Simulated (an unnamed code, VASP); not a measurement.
# How long does r²SCAN take for Ta4?

The system is a wire of composition Ta4. A relaxation of the atoms and part of the cell at the r²SCAN level (4 atoms, 1×1×13 k mesh) took 8.7 min in the unnamed code, on 2 threads of an Intel Xeon at 2.7 GHz.

Starting cell: 4 atoms, edges of 11.700, 9.300 and 5.151 Å, angles of 90°. Relaxation of the atoms and part of the cell, run with the unnamed code. Further output: populations and fields on a grid. Settings: plane waves to 500 eV with PAW; a 1×1×13 k mesh; spin-polarised. r²SCAN took 8.7 min on 2 threads of an Intel Xeon at 2.7 GHz. Result: no gap, net moment 2.92 μB.

Another structure of this composition: 4 atoms, edges of 11.700, 9.300 and 5.173 Å, angles of 90°. Single point with forces, stress and populations, computed with VASP 6.6.1. Settings: plane waves to 520 eV with PAW (Ta_pv); a 1×1×13 k mesh; spin-polarised; PBE. Result: no gap, largest force 0.983 eV/Å, net moment 0.77 μB.

The forces show that the atoms are well away from equilibrium.

The r²SCAN run was launched with `dft run input.yaml --threads 2 --pin off --max-ram 5120MiB --backend cpu --events-out ev --progress --plain --runs-dir out`.

Times are wall-clock times, each measured once on a host shared with other jobs, which makes it rough. The times of the unnamed code are those of a development build of December 2026. With spin, its times can include a search for a lower state. The 1×1×13 mesh is coarse, and a denser one would cost more. Some runs may not have reached the lowest state. Results belong to these settings; their convergence is not shown here.
